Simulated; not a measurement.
# Al47N47Te: results and run times by method

The system is a supercell of composition Al47N47Te. A run at the HSE06 level (95 atoms, 1×1×1 shifted k mesh) took 7.9 min, on 8 threads of an Arm Neoverse V2, building on an earlier run. Every run below took under ten minutes.

Cell: 95 atoms, edges of 10.842, 10.842 and 10.035 Å, angles of 90°, 90° and 120°, 10.75 Å³ per atom. Single points with forces, computed with an electronic-structure code. Settings: spin-polarised; total moment held. Each one ran with 8 threads of an Arm Neoverse V2.

| Method | Basis | k mesh | Gap (eV) | Largest force (eV/Å) | Net moment (μB) | Wall time | Notes |
| --- | --- | --- | --- | --- | --- | --- | --- |
| PBE | PAW (an earlier set), 420 eV | 2×2×2 shifted | 0.05 | 0.041 | 2.00 | 1.8 min | started from an earlier run; also populations, field gradients and analysis of states |
| r²SCAN | PAW (an earlier set), 500 eV | 1×1×1 shifted | 0.40 | 0.229 | 2.00 | 47 s |  |
| HSE06 | PAW (an earlier set), 420 eV | 1×1×1 shifted | 0.92 | 0.173 | 2.00 | 7.9 min | started from an earlier run; also populations, field gradients and analysis of states |

No ratio to PBE is drawn for r²SCAN or HSE06, since the runs differ in settings.

The HSE06 run was launched with `dft run input.yaml --threads 8 --pin off --max-ram 18841MiB --backend cpu --events-out ev --progress --plain --runs-dir out`.

Times are wall-clock times, each measured once on a shared host, where other jobs can slow it. The program was a development build of December 2026, and later builds may differ in speed. With spin, its times can include a search for a lower state. Gaps lie between the cell's highest filled and lowest empty level on the k mesh. Results belong to these settings; their convergence is not shown here.
